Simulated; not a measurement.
# C4H9F2N at 3 levels of theory: results, times and hardware

C4H9F2N (SMILES CC(CN)C(F)F) has 16 atoms, and is taken here as neutral and with spin multiplicity 1. A run at the CCSD(T)/def2-SVP level (143 basis functions) needed 37 s, on 4 threads of an Arm Neoverse V1. Every run below took under a minute.

Neighbour distances include: C–F 1.37 Å, C–N 1.46 Å, C–C 1.51 to 1.53 Å, N–H 1.02 Å. Single points, run with an electronic-structure code. Each one ran with 4 threads of an Arm Neoverse V1.
- MP2 (def2-TZVPP, 343 functions; 7 frozen orbitals): 9.3 s; energy −411.61138 hartree, correlation energy −1.40229 hartree
- CCSD(T) (def2-SVP, 143 functions; 7 frozen orbitals): 37 s; energy −410.92131 hartree, correlation energy −1.19697 hartree

No ratio is drawn from the two times, since the runs differ in settings.

Another geometry was used too. Neighbour distances include: C–F 1.36 Å, C–N 1.45 Å, C–C 1.53 to 1.54 Å, N–H 1.01 Å. Single point, run with an electronic-structure code. Settings: def2-SVP (143 functions); no search from other starts. r²SCAN-D4 took 2.0 s on 4 threads of an Arm Neoverse V1. Result: energy −411.75795 hartree.

The CCSD(T)/def2-SVP run was launched with `dft run input.yaml --threads 4 --pin off --max-ram 7830MiB --events-out events.jsonl --progress --plain --runs-dir runs`.

Times are wall-clock times, each measured once on a shared host, where other jobs can slow it. The times of the program are those of a development build of December 2026. Unless noted, its times include a search for a lower state from other starts. Results belong to these settings; their convergence is not shown here.
